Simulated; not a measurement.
# The cost of calculations on CH2AlS

CH2AlS (SMILES [AlH][CH]=S) has 5 atoms, and is taken here as neutral and with spin multiplicity 2. A run at the r²SCAN-D4/def2-SVP level (60 basis functions) needed 6.6 s, on 1 thread of an AMD EPYC (Zen 3). Every run below took under ten seconds.

Neighbour distances: C–S 1.68 Å, Al–C 1.96 Å, Al–H 1.59 Å, C–H 1.10 Å. Single points, computed with an electronic-structure code. Settings: unrestricted. Hardware for each run: 1 thread of an AMD EPYC (Zen 3).

| Method | Basis | Energy (hartree) | Wall time | Notes |
| --- | --- | --- | --- | --- |
| r²SCAN-D4 | def2-SVP (60 functions) | −679.51117 | 6.6 s | no search from other starts |
| HF | STO-3G (25 functions) | −670.57683 | 2.4 s |  |

No ratio is drawn from the two times, since the runs differ in settings. A busy host probably lengthened the run of HF/STO-3G.

The r²SCAN-D4/def2-SVP run was launched with `dft run input.yaml --threads 1 --pin off --max-ram 2610MiB --events-out events.jsonl --progress --plain --runs-dir runs`.

Times are wall-clock times, each measured once on a shared host, where other jobs can slow it. The program was a development build of December 2026, and later builds may differ in speed. Unless noted, its times include a search for a lower state from other starts. The results hold for the settings shown, and need not be converged.
